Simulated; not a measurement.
# GaAlGeH5F: results and run times by method

GaAlGeH5F has 9 atoms, and is taken here as neutral and with spin multiplicity 1. A run at the r²SCAN-D4/def2-SVP level (121 basis functions) needed 1.2 s, on 2 threads of an Intel Xeon 6975P-C (Granite Rapids).

Neighbour distances include: Ga–Ge 2.90 Å, Ga–Al 2.71 Å, Ga–F 1.86 Å, Ge–H 1.59 to 1.64 Å. Single points, computed with an electronic-structure code. Each one ran with 2 threads of an Intel Xeon 6975P-C (Granite Rapids).

| Method | Basis | Energy (hartree) | HOMO–LUMO gap (eV) | Wall time | Notes |
| --- | --- | --- | --- | --- | --- |
| r²SCAN-D4 | def2-SVP (121 functions) | −4346.35586 | 2.65 | 1.2 s | no search from other starts |
| HF | STO-3G (55 functions) | −4292.42471 | – | 1.4 s |  |

No ratio is drawn from the two times, since the runs differ in settings.

The r²SCAN-D4/def2-SVP run was launched with `dft run input.yaml --threads 2 --pin off --max-ram 4350MiB --events-out events.jsonl --progress --plain --runs-dir runs`.

Each time is the wall time of a single run on a shared host, where other jobs can slow it. The times of the program are those of a development build of December 2026. Unless noted, its times include a search for a lower state from other starts. Results belong to these settings; their convergence is not shown here.
